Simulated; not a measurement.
# Timings for NH3S2O: HF and r²SCAN

NH3S2O (SMILES O=[SH]NS) has 7 atoms, and is taken here as neutral and with spin multiplicity 1. A run at the r²SCAN-D4/def2-SVP level (79 basis functions) needed 1.2 s, on 2 threads of an Intel Xeon 6975P-C (Granite Rapids). Every run below took under ten seconds.

Neighbour distances: S–O 1.44 Å, N–S 1.72 to 1.77 Å, S–H 1.34 to 1.43 Å, N–H 1.01 Å. Single points, computed with an electronic-structure code. Each one ran with 2 threads of an Intel Xeon 6975P-C (Granite Rapids).
- r²SCAN-D4 (def2-SVP, 79 functions; no search from other starts): 1.2 s; energy −927.58899 hartree
- HF (STO-3G, 31 functions): 0.14 s; energy −915.43193 hartree

No ratio is drawn from the two times, since the runs differ in settings.

The r²SCAN-D4/def2-SVP run was launched with `dft run input.yaml --threads 2 --pin off --max-ram 4350MiB --events-out events.jsonl --progress --plain --runs-dir runs`.

Each time is the wall time of a single run on a shared host, where other jobs can slow it. The times of the program are those of a development build of December 2026. Unless noted, its times include a search for a lower state from other starts. The results hold for the settings shown, and need not be converged.
